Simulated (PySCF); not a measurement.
Timings for C5H13BGeO: B97-2 and PBE0

C5H13BGeO (SMILES [GeH3][O]C1BCCCC1) has 21 atoms, and is taken here as neutral and with spin multiplicity 1. An NMR calculation at the PBE0/pcSseg-1 level (225 basis functions) needed 95 s in PySCF, on 1 thread of an Arm Neoverse N1. Every run below took under five minutes.

Neighbour distances include: Ge–O 1.78 Å, C–O 1.41 Å, C–C 1.53 Å, B–C 1.57 Å. NMR calculations, run with PySCF 2.14.0 (with in-house routines). Settings: pcSseg-1 (225 functions); density fitting. Each run used 1 thread of an Arm Neoverse N1.

Method  Mean C shielding (ppm)  Mean H shielding (ppm)  HOMO–LUMO gap (eV)  Wall time  Notes
B97-2   144.4                   28.49                   6.31                87 s
PBE0    144.6                   28.35                   6.54                95 s       also field gradients

No cost ratio is given, since the runs differ in settings.

Each time is the wall time of a single run on a host shared with other jobs, which makes it rough. Results belong to these settings; their convergence is not shown here.
